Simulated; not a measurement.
# InBi at 3 levels of theory: results, times and hardware

The system is a crystal of composition InBi. A run at the HSE06 level (2 atoms, 6×6×6 k mesh) needed 29 s, on 2 threads of an Arm Neoverse V2. Every run below took under a minute.

Cell: 2 atoms, space group Fm-3m, edges of 4.428 Å, angles of 60°, 30.70 Å³ per atom. Single points with forces and stress, run with an electronic-structure code. Settings: no spin polarisation.
- PBE (plane waves to 420 eV with PAW; 6×6×6 mesh): 0.90 s on 4 threads of an Arm Neoverse N1; no gap, pressure 1.4 GPa
- r²SCAN (plane waves to 500 eV with PAW; 8×8×8 mesh; also bands on a path): 3.2 s on 2 threads of an Arm Neoverse V2; no gap, pressure 0.1 GPa
- HSE06 (plane waves to 420 eV with PAW; 6×6×6 mesh; also fields on a grid): 29 s on 2 threads of an Arm Neoverse V2; no gap, pressure −0.4 GPa

No ratio to PBE is drawn for r²SCAN or HSE06, since the runs differ in hardware and settings.

Starting cell: 2 atoms, space group Fm-3m, edges of 4.473 Å, angles of 60°, 31.63 Å³ per atom. Relaxation of cell and atoms, run with an electronic-structure code. Settings: plane waves to 500 eV with PAW; a 6×6×6 k mesh; no spin polarisation. r²SCAN took 6.6 s on 2 threads of an Arm Neoverse V2. Result: relaxed volume 30.70 Å³/atom, no gap.

The HSE06 run was launched with `dft run input.yaml --threads 2 --pin off --max-ram 2211MiB --backend cpu --events-out ev --progress --plain --runs-dir out`.

Times are wall-clock times, each measured once on a shared host, where other jobs can slow it. The program was a development build of December 2026, and later builds may differ in speed. The results hold for the settings shown, and need not be converged.
